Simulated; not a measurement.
# The cost of calculations on CH3MgP

CH3MgP (SMILES C#[PH][MgH]) has 6 atoms, and is taken here as neutral and with spin multiplicity 1. A run at the r²SCAN-D4/def2-SVP level (65 basis functions) needed 1.1 s, on 2 threads of an Arm Neoverse V1. Every run below took under ten seconds.

Neighbour distances include: Mg–P 2.43 Å, C–P 1.64 Å, P–H 1.43 Å, Mg–H 1.63 Å. Single points, run with an electronic-structure code. Hardware for each run: 2 threads of an Arm Neoverse V1.
- r²SCAN-D4 (def2-SVP, 65 functions; no search from other starts): 1.1 s; energy −580.91836 hartree
- HF (STO-3G, 26 functions): 0.08 s; energy −572.98645 hartree

No cost ratio is given, since the runs differ in settings.

The r²SCAN-D4/def2-SVP run was launched with `dft run input.yaml --threads 2 --pin off --max-ram 4350MiB --events-out events.jsonl --progress --plain --runs-dir runs`.

Each time is the wall time of a single run on a host shared with other jobs, which makes it rough. The times of the program are those of a development build of December 2026. Unless noted, its times include a search for a lower state from other starts. Results belong to these settings; their convergence is not shown here.
